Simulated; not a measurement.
GaPNHF: results and run times by method

GaPNHF (SMILES N#[P]=[Ga-2][F].[H+]) has 5 atoms, and is taken here with a charge of −1 and with spin multiplicity 1. A run at the r²SCAN-D4/def2-SVPD level (113 basis functions) took 2.0 s, on 2 threads of an Arm Neoverse V1.

Neighbour distances: Ga–P 2.66 Å, Ga–F 1.90 Å, P–N 1.48 Å. No bond of normal length joins GaPNF and H, which come within 2.03 Å. Single points, run with an electronic-structure code. Hardware for each run: 2 threads of an Arm Neoverse V1.

Method     Basis                      Energy (hartree)  Wall time  Notes
r²SCAN-D4  def2-SVPD (113 functions)  −2420.85983       2.0 s      no search from other starts
HF         STO-3G (38 functions)      −2389.77597       0.62 s

No ratio is drawn from the two times, since the runs differ in settings.

The r²SCAN-D4/def2-SVPD run was launched with:
    dft run input.yaml --threads 2 --pin off --max-ram 4350MiB --events-out events.jsonl --progress --plain --runs-dir runs

Times are wall-clock times, each measured once on a shared host, where other jobs can slow it. The program was a development build of December 2026, and later builds may differ in speed. Unless noted, its times include a search for a lower state from other starts. The results hold for the settings shown, and need not be converged.
